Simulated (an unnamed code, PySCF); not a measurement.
Timings for C4H6Br2: CCSD(T) and more

C4H6Br2 (SMILES BrC1CC(Br)C1) has 12 atoms, and is taken here as neutral and with spin multiplicity 1. A run at the CCSD(T)/def2-SVP level (150 basis functions) needed 69 s in the unnamed code, on 2 threads of an Arm Neoverse V2.

Neighbour distances: C–Br 1.95 to 1.96 Å, C–C 1.53 Å, C–H 1.09 Å. TDDFT calculations with polarisability and fields on a grid, run with PySCF 2.14.0 (with in-house routines). Settings: density fitting. Hardware for each run: 1 thread of an Arm Neoverse V1.

Method  Basis                      Lowest singlet excitation (eV)  HOMO–LUMO gap (eV)  Notes
PBE     6-311G** (196 functions)   5.27                            5.16                6 singlets and 2 triplets; Tamm–Dancoff
PBE0    def2-SVPD (210 functions)  5.94                            7.38                6 singlets and 2 triplets

Another geometry was used too. Neighbour distances: C–Br 1.94 Å, C–C 1.53 Å, C–H 1.10 Å. Single points, run with the unnamed code. Hardware for each run: 2 threads of an Arm Neoverse V2.

Method   Basis                       Energy (hartree)  Correlation energy (hartree)  Wall time  Notes
MP2      def2-TZVPP (304 functions)  −5301.05635       −1.22832                      14 s       22 frozen orbitals
CCSD(T)  def2-SVP (150 functions)    −5300.11519       −1.08929                      69 s       22 frozen orbitals

No ratio is drawn from the two times, since the runs differ in settings.

Another geometry was used too. Neighbour distances: C–Br 1.95 Å, C–C 1.53 Å, C–H 1.09 Å. Single point, run with the unnamed code. Settings: def2-SVP (150 functions); no search from other starts. r²SCAN-D4 took 3.6 s on 2 threads of an Arm Neoverse V2. Result: energy −5303.48003 hartree, HOMO–LUMO gap 5.23 eV.

The CCSD(T)/def2-SVP run was launched with:
    dft run input.yaml --threads 2 --pin off --max-ram 5220MiB --events-out events.jsonl --progress --plain --runs-dir runs

Times are wall-clock times, each measured once on a shared host, where other jobs can slow it. The unnamed code was a development build of December 2026, and later builds may differ in speed. Unless noted, its times include a search for a lower state from other starts. Results belong to these settings; their convergence is not shown here.
